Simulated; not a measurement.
# How long does HSE06 take for Ge51Si13?

The system is a periodic cell of composition Ge51Si13. A run at the HSE06 level (64 atoms, 1×1×1 k mesh) finished in 25 s, on one NVIDIA H100 GPU and 11 threads of an AMD EPYC 7R13 (Zen 3). Every run below took under a minute.

Cell: 64 atoms, space group P1, edges of 11.235 Å, angles of 90°, 22.16 Å³ per atom. Single points with forces, populations and analysis of states, run with an electronic-structure code. Settings: a 1×1×1 k mesh; no spin polarisation. Each run used one NVIDIA H100 GPU and 11 threads of an AMD EPYC 7R13 (Zen 3).

| Method | Basis | Gap (eV) | Largest force (eV/Å) | Wall time | Notes |
| --- | --- | --- | --- | --- | --- |
| PBE | PAW, 420 eV | 0.30 | 0.112 | 2.7 s |  |
| r²SCAN | PAW, 500 eV | 0.58 | 0.154 | 4.9 s | also fields on a grid |
| HSE06 | PAW, 420 eV | 1.01 | 0.140 | 25 s |  |

No ratio to PBE is drawn for r²SCAN or HSE06, because of different settings or a GPU on a shared host. From PBE to HSE06 the gap goes from 0.30 to 1.01 eV.

The HSE06 run was launched with `dft run in.yaml --threads 11 --pin off --max-ram 102600MiB --runs-dir r --events-out ev --progress --plain --backend cuda --devices 0, --max-vram 75GiB`.

Each time is the wall time of a single run on a shared host, where other jobs can slow it. Other jobs may have used the GPU too. The program was a development build of December 2026, and later builds may differ in speed. Gaps are read on the k mesh, which can miss the band edges. Results belong to these settings; their convergence is not shown here.
